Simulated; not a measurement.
Timings for OsCo4: PBE and r²SCAN

The system is a crystal of composition OsCo4. A run at the r²SCAN level (5 atoms, 9×9×9 k mesh) needed 63 s, on 1 thread of an Intel Xeon 6975P-C (Granite Rapids).

Cell: 5 atoms, space group R-3m, edges of 10.325 Å, angles of 14.4°, 11.90 Å³ per atom. Single points with forces and stress, computed with an electronic-structure code.

Method  Basis        k mesh    Gap (eV)  Pressure (GPa)  Largest force (eV/Å)  Net moment (μB)  Wall time  Hardware                                       Notes
PBE     PAW, 420 eV  18×18×18  none      −10.2           0.355                 –                98 s       1 thread, Arm Neoverse V1                      no spin polarisation
r²SCAN  PAW, 500 eV  9×9×9     none      −1.6            0.076                 7.77             63 s       1 thread, Intel Xeon 6975P-C (Granite Rapids)  spin-polarised; also populations

No cost ratio is given, since the runs differ in hardware and settings.

The r²SCAN run was launched with:
    dft run input.yaml --threads 1 --pin off --max-ram 2560MiB --backend cpu --events-out ev --progress --plain --runs-dir out

Times are wall-clock times, each measured once on a host shared with other jobs, which makes it rough. The program was a development build of December 2026, and later builds may differ in speed. Some runs may not have reached the lowest state. Results belong to these settings; their convergence is not shown here.
